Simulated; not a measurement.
# C4H5BClN at 2 levels of theory: results, times and hardware

C4H5BClN (SMILES NC1=C(Cl)BC=C1) has 12 atoms, and is taken here as neutral and with spin multiplicity 1. A run at the r²SCAN-D4/def2-SVP level (127 basis functions) took 2.5 s, on 2 threads of an Intel Xeon Platinum 8259CL (Cascade Lake). Every run below took under ten seconds.

Neighbour distances include: C–Cl 1.75 Å, C–N 1.34 Å, C–C 1.33 to 1.49 Å, B–C 1.51 to 1.60 Å. Single points, run with an electronic-structure code. Hardware for each run: 2 threads of an Intel Xeon Platinum 8259CL (Cascade Lake).
- r²SCAN-D4 (def2-SVP, 127 functions; no search from other starts): 2.5 s; energy −694.70827 hartree, HOMO–LUMO gap 1.56 eV
- HF (STO-3G, 44 functions): 0.38 s; energy −685.15535 hartree

No cost ratio is given, since the runs differ in settings.

The r²SCAN-D4/def2-SVP run was launched with `dft run input.yaml --threads 2 --pin off --max-ram 5220MiB --events-out events.jsonl --progress --plain --runs-dir runs`.

Times are wall-clock times, each measured once on a shared host, where other jobs can slow it. The times of the program are those of a development build of December 2026. Unless noted, its times include a search for a lower state from other starts. Results belong to these settings; their convergence is not shown here.
